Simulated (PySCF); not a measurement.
# EuH2S2 at 4 levels of theory: results, times and hardware

EuH2S2 has 5 atoms, and is taken here with a charge of +1 and with spin multiplicity 1. A run at the CAM-B3LYP level (79 basis functions) finished in 4.3 s in PySCF, on 2 threads of an Arm Neoverse V1, building on an earlier run. Every run below took under ten seconds.

Neighbour distances: Eu–S 2.53 Å, S–H 1.37 Å. Single points with forces, computed with PySCF 2.14.0. Settings: Eu lcecp-1-SVP with ECP52, S def2-SVP, H def2-SVP (79 functions); density fitting; 6 f electrons in the core, outside the multiplicity; started from an earlier run. Hardware for each run: 2 threads of an Arm Neoverse V1.
- BLYP: 3.5 s; energy −832.45670 hartree, HOMO–LUMO gap 2.73 eV
- M06-L: 4.7 s; energy −832.50545 hartree, HOMO–LUMO gap 3.83 eV
- r²SCAN: 4.4 s; energy −832.45474 hartree, HOMO–LUMO gap 3.58 eV
- CAM-B3LYP: 4.3 s; energy −832.46125 hartree, HOMO–LUMO gap 6.63 eV

No ratio to BLYP is drawn for M06-L, r²SCAN or CAM-B3LYP, because of a start from an earlier run.

The CAM-B3LYP run was launched with `OMP_NUM_THREADS=2 python run.py`.

Each time is the wall time of a single run on a host shared with other jobs, which makes it rough. The results hold for the settings shown, and need not be converged.
